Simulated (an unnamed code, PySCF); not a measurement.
# What r²SCAN and CCSD(T) cost for C5H6N2O

C5H6N2O (SMILES CC(=O)NC=CC#N) has 14 atoms, and is taken here as neutral and with spin multiplicity 1. A run at the CCSD(T)/def2-SVP level (142 basis functions) finished in 1.9 min in the unnamed code, on 2 threads of an Intel Xeon at 2.5 GHz (Skylake/Cascade Lake). Every run below took under five minutes.

Neighbour distances include: C–O 1.21 Å, C–N 1.16 to 1.40 Å, C–C 1.35 to 1.51 Å, N–H 1.01 Å. Single points, computed with the unnamed code. Each one ran with 2 threads of an Intel Xeon at 2.5 GHz (Skylake/Cascade Lake).

| Method | Basis | Energy (hartree) | Correlation energy (hartree) | Wall time | Notes |
| --- | --- | --- | --- | --- | --- |
| MP2 | def2-TZVPP (332 functions) | −378.14727 | −1.40864 | 45 s | 8 frozen orbitals |
| CCSD(T) | def2-SVP (142 functions) | −377.54672 | −1.23993 | 1.9 min | 8 frozen orbitals |

No ratio is drawn from the two times, since the runs differ in settings.

Another geometry was used too. Neighbour distances include: C–O 1.20 Å, C–N 1.15 to 1.38 Å, C–C 1.34 to 1.51 Å, N–H 1.01 Å. NMR calculation with field gradients, run with PySCF 2.14.0 (with in-house routines). Settings: 6-311+G(2d,p) (252 functions); density fitting; continuum solvent, dichloromethane; B3LYP. Result: mean C shielding 74.5 ppm, mean H shielding 27.50 ppm, HOMO–LUMO gap 5.28 eV.

Another geometry was used too. Neighbour distances include: C–O 1.21 Å, C–N 1.15 to 1.38 Å, C–C 1.34 to 1.51 Å, N–H 1.01 Å. Single point, run with the unnamed code. Settings: def2-SVP (142 functions); no search from other starts. r²SCAN-D4 took 5.7 s on 2 threads of an Intel Xeon at 2.5 GHz (Skylake/Cascade Lake). Result: energy −378.36939 hartree, HOMO–LUMO gap 4.16 eV.

The CCSD(T)/def2-SVP run was launched with `dft run input.yaml --threads 2 --pin off --max-ram 5220MiB --events-out events.jsonl --progress --plain --runs-dir runs`.

Times are wall-clock times, each measured once on a host shared with other jobs, which makes it rough. The times of the unnamed code are those of a development build of December 2026. Unless noted, its times include a search for a lower state from other starts. Results belong to these settings; their convergence is not shown here.
